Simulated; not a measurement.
What PBE and CCSDT(Q) cost for CH6Al

CH6Al has 8 atoms, and is taken here as neutral and with spin multiplicity 2. A run at the CCSDT(Q)/cc-pVDZ level (62 basis functions) took 6.0 s, on one NVIDIA H100 GPU and 2 threads of an AMD EPYC 7R13 (Zen 3). Every run below took under a minute.

Neighbour distances: Al–H 1.59 Å, C–H 1.08 to 1.09 Å. No bond of normal length joins AlH2 and CH4, which come within 1.96 Å. The geometry need not be a minimum. Single points, computed with an electronic-structure code. Settings: cc-pVDZ (62 functions).

Method         Energy (hartree)  Correlation energy (hartree)  Wall time  Hardware                                            Notes
PBE            −283.80305        –                             3.0 s      1 thread, AMD EPYC 7R13 (Zen 3)                     unrestricted
B97M-V         −283.95922        –                             10 s       1 thread, AMD EPYC 7R13 (Zen 3)                     unrestricted
r²SCAN         −283.95467        –                             6.5 s      1 thread, AMD EPYC 7R13 (Zen 3)                     unrestricted
HF             −283.14816        –                             0.95 s     1 thread, AMD EPYC 7R13 (Zen 3)                     unrestricted
B3LYP          −284.04175        –                             1.7 s      1 thread, AMD EPYC 7R13 (Zen 3)                     unrestricted
PBE0           −283.84132        –                             1.7 s      1 thread, AMD EPYC 7R13 (Zen 3)                     unrestricted
ωB97M-V        −283.94293        –                             6.5 s      1 thread, AMD EPYC 7R13 (Zen 3)                     unrestricted
B2PLYP         −283.82902        –                             2.2 s      1 thread, AMD EPYC 7R13 (Zen 3)                     6 frozen orbitals; unrestricted
RPA@PBE        −283.58433        −0.45334                      4.3 s      1 thread, AMD EPYC 7R13 (Zen 3)                     6 frozen orbitals; unrestricted
MRCISD+Q(9,9)  −283.42746        –                             7.5 s      1 × NVIDIA H100 + 2 threads, AMD EPYC 7R13 (Zen 3)  frozen core; restricted open-shell
CCSD(T)        −283.42741        −0.27925                      4.3 s      1 thread, AMD EPYC 7R13 (Zen 3)                     6 frozen orbitals; unrestricted
CCSDT(Q)       −283.42865        −0.28049                      6.0 s      1 × NVIDIA H100 + 2 threads, AMD EPYC 7R13 (Zen 3)  6 frozen orbitals; unrestricted

No ratio to PBE is drawn for the higher levels, because of different hardware or settings or searches for a lower state. CCSDT(Q) lies 1.24 millihartree below CCSD(T).

The CCSDT(Q) run was launched with:
    dft run in.yaml --threads 2 --pin off --events-out ev --progress --plain --max-ram 16896MiB --backend cuda --devices 0, --max-vram 18GiB

Each time is the wall time of a single run on a host shared with other jobs, which makes it rough. Other jobs may have used the GPU too. The program was a development build of December 2026, and later builds may differ in speed. Unless noted, its times include a search for a lower state from other starts. The results hold for the settings shown, and need not be converged.
